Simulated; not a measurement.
# The cost of calculations on CH3ClF2OSW

CH3ClF2OSW has 10 atoms, and is taken here with a charge of −1 and with spin multiplicity 2. A run at the r²SCAN0-D3(BJ)-ATM/def2-SVPD level (202 basis functions) took 33 s, on 4 threads of an Intel Xeon Platinum 8259CL (Cascade Lake).

Neighbour distances include: W–Cl 2.31 Å, W–S 2.10 Å, W–F 1.86 Å, W–O 1.83 Å. Single point, run with an electronic-structure code. Settings: x2c-TZVPPall (347 functions); unrestricted. HF took 6.3 min on 4 threads of an Intel Xeon Platinum 8259CL (Cascade Lake). Result: energy −17313.79149 hartree.

Another geometry was used too. Neighbour distances include: W–Cl 2.05 Å, W–S 2.06 Å, W–F 1.90 to 2.05 Å, W–O 1.72 Å. No bond of normal length joins CH2ClF2OSW and H, which come within 1.44 Å. The geometry need not be a minimum. Single point with forces, run with an electronic-structure code. Settings: def2-SVPD (202 functions); unrestricted; core potential. r²SCAN0-D3(BJ)-ATM took 33 s on 4 threads of an Intel Xeon Platinum 8259CL (Cascade Lake). Result: energy −1239.66716 hartree.

The r²SCAN0-D3(BJ)-ATM/def2-SVPD run was launched with `dft run in.yaml --threads 4 --pin off --events-out ev --progress --plain --max-ram 11315MiB`.

Times are wall-clock times, each measured once on a host shared with other jobs, which makes it rough. The program was a development build of December 2026, and later builds may differ in speed. Unless noted, its times include a search for a lower state from other starts. Results belong to these settings; their convergence is not shown here.
